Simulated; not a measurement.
# Cd26Te27 at 3 levels of theory: results, times and hardware

The system is a supercell of composition Cd26Te27 with a charge of −1 per cell. A run at the HSE06 level (53 atoms, 1×1×1 shifted k mesh) needed 3.1 min, on one NVIDIA H100 GPU and 4 threads of an AMD EPYC 7R13 (Zen 3), building on an earlier run.

Cell: 53 atoms, edges of 13.908 Å, angles of 60°, 35.89 Å³ per atom. Single points with forces, computed with an electronic-structure code. Settings: spin-polarised; total moment held. Each one ran with one NVIDIA H100 GPU and 4 threads of an AMD EPYC 7R13 (Zen 3).

| Method | Basis | k mesh | Gap (eV) | Largest force (eV/Å) | Net moment (μB) | Wall time | Notes |
| --- | --- | --- | --- | --- | --- | --- | --- |
| PBE | PAW (an earlier set), 420 eV | 1×1×1 shifted | none | 0.024 | 1.00 | 4.3 s | started from an earlier run |
| r²SCAN | PAW (an earlier set), 500 eV | 2×2×2 shifted | none | 0.334 | 1.00 | 22 s |  |
| HSE06 | PAW (an earlier set), 420 eV | 1×1×1 shifted | – | 0.241 | – | 3.1 min | started from an earlier run; also populations, field gradients and analysis of states |

No ratio to PBE is drawn for r²SCAN or HSE06, since the runs differ in settings. At one k point in this cell, the results of HSE06 may be off.

Times are wall-clock times, each measured once on a host shared with other jobs, which makes it rough. Other jobs may have used the GPU too. The program was a development build of December 2026, and later builds may differ in speed. With spin, its times can include a search for a lower state. The 1×1×1 mesh is coarse, and a denser one would cost more. The results hold for the settings shown, and need not be converged.
